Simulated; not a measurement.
# What r²SCAN and CCSD(T) cost for C4H4Cl2F2

C4H4Cl2F2 (SMILES C=C(C(F)F)C(Cl)Cl) has 12 atoms, and is taken here as neutral and with spin multiplicity 1. A run at the CCSD(T)/def2-SVP level (140 basis functions) took 24 s, on 4 threads of an Arm Neoverse V2.

Neighbour distances: C–Cl 1.78 to 1.82 Å, C–F 1.35 to 1.37 Å, C–C 1.34 to 1.51 Å, C–H 1.09 to 1.10 Å. Single points, computed with an electronic-structure code. Hardware for each run: 4 threads of an Arm Neoverse V2.
- MP2 (def2-TZVPP, 326 functions; 16 frozen orbitals): 7.8 s; energy −1273.33877 hartree, correlation energy −1.52447 hartree
- CCSD(T) (def2-SVP, 140 functions; 16 frozen orbitals): 24 s; energy −1272.33817 hartree, correlation energy −1.26262 hartree

No ratio is drawn from the two times, since the runs differ in settings.

Another geometry was used too. Neighbour distances: C–Cl 1.78 to 1.79 Å, C–F 1.35 to 1.36 Å, C–C 1.32 to 1.51 Å, C–H 1.08 to 1.10 Å. Single point, run with an electronic-structure code. Settings: def2-SVP (140 functions); no search from other starts. r²SCAN-D4 took 1.6 s on 4 threads of an Arm Neoverse V2. Result: energy −1274.09813 hartree.

The CCSD(T)/def2-SVP run was launched with `dft run input.yaml --threads 4 --pin off --max-ram 7830MiB --events-out events.jsonl --progress --plain --runs-dir runs`.

Times are wall-clock times, each measured once on a host shared with other jobs, which makes it rough. The program was a development build of December 2026, and later builds may differ in speed. Unless noted, its times include a search for a lower state from other starts. Results belong to these settings; their convergence is not shown here.
